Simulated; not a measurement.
# The cost of calculations on Si2H6Cl2

Si2H6Cl2 has 10 atoms, and is taken here as neutral and with spin multiplicity 1. A run at the CCSD(T)/def2-TZVPP level (252 basis functions) finished in 2.7 min, on 4 threads of an Arm Neoverse N1. Every run below took under five minutes.

Neighbour distances: Si–Cl 2.04 Å, Si–H 1.48 to 1.49 Å. No bond of normal length joins SiH2Cl2 and SiH4, which come within 3.01 Å. The geometry need not be a minimum. Single points, run with an electronic-structure code. Hardware for each run: 4 threads of an Arm Neoverse N1.

| Method | Basis | Energy (hartree) | Correlation energy (hartree) | HOMO–LUMO gap (eV) | Wall time | Notes |
| --- | --- | --- | --- | --- | --- | --- |
| LDA | def2-TZVPP (252 functions) | −1497.75054 | – | – | 1.9 s |  |
| PBE-D4 | def2-TZVPP (252 functions) | −1502.42901 | – | – | 3.1 s |  |
| B97M-V | def2-TZVPP (252 functions) | −1502.73140 | – | – | 14 s |  |
| r²SCAN-D4 | def2-TZVPP (252 functions) | −1503.00069 | – | – | 7.0 s |  |
| HF | STO-3G (42 functions) | −1483.93564 | – | – | 0.20 s |  |
| B3LYP-D4 | def2-TZVPP (252 functions) | −1503.21079 | – | – | 4.4 s |  |
| PBE0-D4 | def2-TZVPP (252 functions) | −1502.56857 | – | 9.09 | 5.5 s |  |
| ωB97M-V | def2-TZVPP (252 functions) | −1503.01017 | – | – | 14 s |  |
| PBE-QIDH | def2-TZVPP (252 functions) | −1502.22951 | – | – | 8.5 s | 20 frozen orbitals |
| MP2 | def2-QZVPP (460 functions) | −1501.24579 | −0.70711 | – | 28 s | 20 frozen orbitals |
| RPA@PBE | def2-TZVPP (252 functions) | −1501.60815 | −1.17267 | – | 7.5 s | 20 frozen orbitals |
| CCSD(T) | def2-TZVPP (252 functions) | −1501.24327 | −0.74875 | – | 2.7 min | 20 frozen orbitals |

On like hardware and at like settings, PBE-QIDH/def2-TZVPP took about 2.7 times as long as PBE-D4/def2-TZVPP, RPA@PBE/def2-TZVPP about 2.4 times and CCSD(T)/def2-TZVPP about 52 times. No ratio to PBE-D4/def2-TZVPP is drawn for MP2/def2-QZVPP, since the runs differ in settings.

The CCSD(T)/def2-TZVPP run was launched with `dft run in.yaml --threads 4 --pin off --events-out ev --progress --plain --max-ram 9574MiB`.

Times are wall-clock times, each measured once on a shared host, where other jobs can slow it. The times of the program are those of a development build of December 2026. Unless noted, its times include a search for a lower state from other starts. The results hold for the settings shown, and need not be converged.
